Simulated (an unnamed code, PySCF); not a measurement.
What r²SCAN and CCSD(T) cost for C2H8N2Si2

C2H8N2Si2 (SMILES CN([SiH3])[SiH2]C#N) has 14 atoms, and is taken here as neutral and with spin multiplicity 1. A run at the CCSD(T)/def2-SVP level (132 basis functions) needed 28 s in the unnamed code, on 2 threads of an Arm Neoverse V2.

Neighbour distances include: Si–N 1.73 to 1.76 Å, Si–C 1.88 Å, C–N 1.16 to 1.47 Å, Si–H 1.48 to 1.49 Å. Single points, run with the unnamed code. Hardware for each run: 2 threads of an Arm Neoverse V2.

Method   Basis                       Energy (hartree)  Correlation energy (hartree)  Wall time  Notes
MP2      def2-TZVPP (320 functions)  −768.26594        −0.96878                      14 s       14 frozen orbitals
CCSD(T)  def2-SVP (132 functions)    −767.74687        −0.87714                      28 s       14 frozen orbitals

No cost ratio is given, since the runs differ in settings.

Another geometry was used too. Neighbour distances include: Si–N 1.73 to 1.74 Å, Si–C 1.87 Å, C–N 1.15 to 1.45 Å, Si–H 1.46 to 1.47 Å. NMR calculation with field gradients and fields on a grid, run with PySCF 2.14.0 (with in-house routines). Settings: pcSseg-1 (156 functions); density fitting; PBE0. Result: mean C shielding 106.8 ppm, mean H shielding 27.59 ppm, HOMO–LUMO gap 6.72 eV.

Neighbour distances include: Si–N 1.73 to 1.74 Å, Si–C 1.87 Å, C–N 1.15 to 1.45 Å, Si–H 1.46 to 1.47 Å. Single point, computed with the unnamed code. Settings: def2-SVP (132 functions); no search from other starts. r²SCAN-D4 took 1.8 s on 4 threads of an Arm Neoverse V1. Result: energy −769.03665 hartree.

The CCSD(T)/def2-SVP run was launched with:
    dft run input.yaml --threads 2 --pin off --max-ram 5220MiB --events-out events.jsonl --progress --plain --runs-dir runs

Each time is the wall time of a single run on a shared host, where other jobs can slow it. The unnamed code was a development build of December 2026, and later builds may differ in speed. Unless noted, its times include a search for a lower state from other starts. The results hold for the settings shown, and need not be converged.
